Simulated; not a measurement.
# The cost of calculations on C6H8ClN

C6H8ClN (SMILES C=NC1CC=C(Cl)C1) has 16 atoms, and is taken here as neutral and with spin multiplicity 1. A run at the r²SCAN-D4/def2-SVP level (156 basis functions) took 2.4 s, on 2 threads of an Intel Xeon Platinum 8488C (Sapphire Rapids).

Neighbour distances: C–Cl 1.72 Å, C–N 1.25 to 1.43 Å, C–C 1.32 to 1.55 Å, C–H 1.07 to 1.10 Å. Single points, computed with an electronic-structure code. Each run used 2 threads of an Intel Xeon Platinum 8488C (Sapphire Rapids).

| Method | Basis | Energy (hartree) | Wall time | Notes |
| --- | --- | --- | --- | --- |
| r²SCAN-D4 | def2-SVP (156 functions) | −747.80158 | 2.4 s | no search from other starts |
| HF | STO-3G (52 functions) | −737.35716 | 0.38 s |  |

No cost ratio is given, since the runs differ in settings.

The r²SCAN-D4/def2-SVP run was launched with `dft run input.yaml --threads 2 --pin off --max-ram 5220MiB --events-out events.jsonl --progress --plain --runs-dir runs`.

Times are wall-clock times, each measured once on a shared host, where other jobs can slow it. The times of the program are those of a development build of December 2026. Unless noted, its times include a search for a lower state from other starts. The results hold for the settings shown, and need not be converged.
